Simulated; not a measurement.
# CaAg2SbH: results and run times by method

The system is a crystal of composition CaAg2SbH. A run at the r²SCAN level (5 atoms, 8×8×8 k mesh) needed 5.2 min, on 1 thread of an Intel Xeon Platinum 8375C (Ice Lake).

Cell: 5 atoms, space group Pm, edges of 4.439, 4.749 and 4.764 Å, angles of 90°, 90.3° and 90°, 20.09 Å³ per atom. Single points with forces, stress, bands on a path, DOS, Bader charges, populations and fields on a grid, run with an electronic-structure code. Settings: an 8×8×8 k mesh; no spin polarisation. Each run used 1 thread of an Intel Xeon Platinum 8375C (Ice Lake).

| Method | Basis | Gap (eV) | Pressure (GPa) | Largest force (eV/Å) | Wall time |
| --- | --- | --- | --- | --- | --- |
| PBE | PAW, 420 eV | none | 0.0 | 0.007 | 2.9 min |
| r²SCAN | PAW, 500 eV | none | −1.0 | 0.154 | 5.2 min |

No ratio is drawn from the two times, since the runs differ in settings.

The r²SCAN run was launched with `dft run input.yaml --threads 1 --pin off --max-ram 2560MiB --backend cpu --events-out ev --progress --plain --runs-dir out`.

Times are wall-clock times, each measured once on a host shared with other jobs, which makes it rough. The times of the program are those of a development build of December 2026. Results belong to these settings; their convergence is not shown here.
